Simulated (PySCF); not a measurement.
# C14H12O at 3 levels of theory: results, times and hardware

C14H12O (SMILES Cc1ccc(CC#Cc2ccco2)cc1) has 27 atoms, and is taken here as neutral and with spin multiplicity 1. An NMR calculation at the B3LYP/pcSseg-1 level (315 basis functions) finished in 2.2 min in PySCF, on 1 thread of an Intel Xeon at 2.3 GHz.

Neighbour distances: C–O 1.34 to 1.35 Å, C–C 1.20 to 1.51 Å, C–H 1.07 to 1.10 Å. NMR calculations, run with PySCF 2.14.0 (with in-house routines). Settings: pcSseg-1 (315 functions); density fitting. Each run used 1 thread of an Intel Xeon at 2.3 GHz.

| Method | Mean C shielding (ppm) | Mean H shielding (ppm) | HOMO–LUMO gap (eV) | Wall time |
| --- | --- | --- | --- | --- |
| PBE | 70.3 | 26.21 | 3.75 | 3.1 min |
| B3LYP | 67.7 | 26.42 | 5.17 | 2.2 min |
| PBE0 | 73.2 | 26.22 | 5.56 | 2.3 min |

On like hardware and at like settings, PBE0 took about 0.75 times as long as PBE. A ratio under one can come from fewer iterations or a quieter host.

Times are wall-clock times, each measured once on a shared host, where other jobs can slow it. The results hold for the settings shown, and need not be converged.
